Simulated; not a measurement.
# LaAl47N48 at 2 levels of theory: results, times and hardware

The system is a supercell of composition LaAl47N48. A relaxation of the atoms at the HSE06 level (96 atoms, 1×1×1 shifted k mesh) needed 19 s, on one NVIDIA GB200 GPU and 8 threads of an Arm Neoverse V2. Every run below took under a minute.

Starting cell: 96 atoms, edges of 9.341, 10.787 and 9.967 Å, angles of 90°, 10.46 Å³ per atom. Relaxation of the atoms, run with an electronic-structure code. Further output: populations and analysis of states. Settings: plane waves to 420 eV with PAW; a 1×1×1 shifted k mesh; no spin polarisation; symmetry off. HSE06 took 19 s on one NVIDIA GB200 GPU and 8 threads of an Arm Neoverse V2. Result: gap 5.81 eV.

Starting cell: 96 atoms, edges of 9.341, 10.787 and 9.967 Å, angles of 90°, 10.46 Å³ per atom. Its atoms' positions may differ from those above. Relaxation of the atoms, run with an electronic-structure code. Further output: populations. Settings: plane waves to 420 eV with PAW; a 1×1×1 shifted k mesh; no spin polarisation; symmetry off. PBEsol took 4.8 s on one NVIDIA GB200 GPU and 8 threads of an Arm Neoverse V2. Result: gap 4.19 eV.

The HSE06 run was launched with `dft run in.yaml --threads 8 --pin off --max-ram 118750MiB --runs-dir r --events-out ev --progress --plain --backend cuda --devices 0, --max-vram 170GiB`.

Each time is the wall time of a single run on a host shared with other jobs, which makes it rough. Other jobs may have used the GPU too. The program was a development build of December 2026, and later builds may differ in speed. Gaps lie between the cell's highest filled and lowest empty level on the k mesh. The results hold for the settings shown, and need not be converged.
